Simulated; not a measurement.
# How long does PBE0 take for CH3NaO2?

CH3NaO2 has 7 atoms, and is taken here as neutral and with spin multiplicity 3, which need not be its ground state. A run at the PBE0/def2-TZVPD level (179 basis functions) finished in 15 s, on 1 thread of an Intel Xeon Platinum 8488C (Sapphire Rapids).

Neighbour distances include: Na–O 2.10 to 2.17 Å, Na–C 2.62 Å, C–O 1.30 to 1.55 Å, O–H 0.97 Å. Single point, run with an electronic-structure code. Settings: def2-TZVPD (179 functions); unrestricted. PBE0 took 15 s on 1 thread of an Intel Xeon Platinum 8488C (Sapphire Rapids). Result: energy −352.30968 hartree.

Another geometry was used too. Neighbour distances include: Na–O 1.88 to 2.08 Å, Na–C 2.40 Å, C–O 1.30 to 1.51 Å, O–H 0.96 Å. Single point, computed with an electronic-structure code. Settings: def2-SVP (72 functions); unrestricted; no search from other starts. r²SCAN-D4 took 2.8 s on 1 thread of an Intel Xeon Platinum 8488C (Sapphire Rapids). Result: energy −352.18652 hartree.

The PBE0/def2-TZVPD run was launched with `dft run input.yaml --threads 1 --pin off --max-ram 2610MiB --events-out events.jsonl --progress --plain --runs-dir runs`.

Each time is the wall time of a single run on a host shared with other jobs, which makes it rough. The times of the program are those of a development build of December 2026. Unless noted, its times include a search for a lower state from other starts. The results hold for the settings shown, and need not be converged.
